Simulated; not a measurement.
# How long does r²SCAN take for C3H6O4Si?

C3H6O4Si (SMILES C=C(OC=O)O[SiH2]O) has 14 atoms, and is taken here as neutral and with spin multiplicity 1. A run at the r²SCAN-D4/def2-SVP level (146 basis functions) took 1.6 s, on 4 threads of an Arm Neoverse V2.

Neighbour distances include: Si–O 1.61 to 1.65 Å, C–O 1.19 to 1.40 Å, C–C 1.32 Å, Si–H 1.45 to 1.46 Å. Single points, computed with an electronic-structure code. Each one ran with 4 threads of an Arm Neoverse V2.

| Method | Basis | Energy (hartree) | Wall time | Notes |
| --- | --- | --- | --- | --- |
| r²SCAN-D4 | def2-SVP (146 functions) | −707.71787 | 1.6 s | no search from other starts |
| HF | STO-3G (50 functions) | −696.65750 | 0.16 s |  |

No cost ratio is given, since the runs differ in settings.

The r²SCAN-D4/def2-SVP run was launched with `dft run input.yaml --threads 4 --pin off --max-ram 7830MiB --events-out events.jsonl --progress --plain --runs-dir runs`.

Times are wall-clock times, each measured once on a host shared with other jobs, which makes it rough. The times of the program are those of a development build of December 2026. Unless noted, its times include a search for a lower state from other starts. The results hold for the settings shown, and need not be converged.
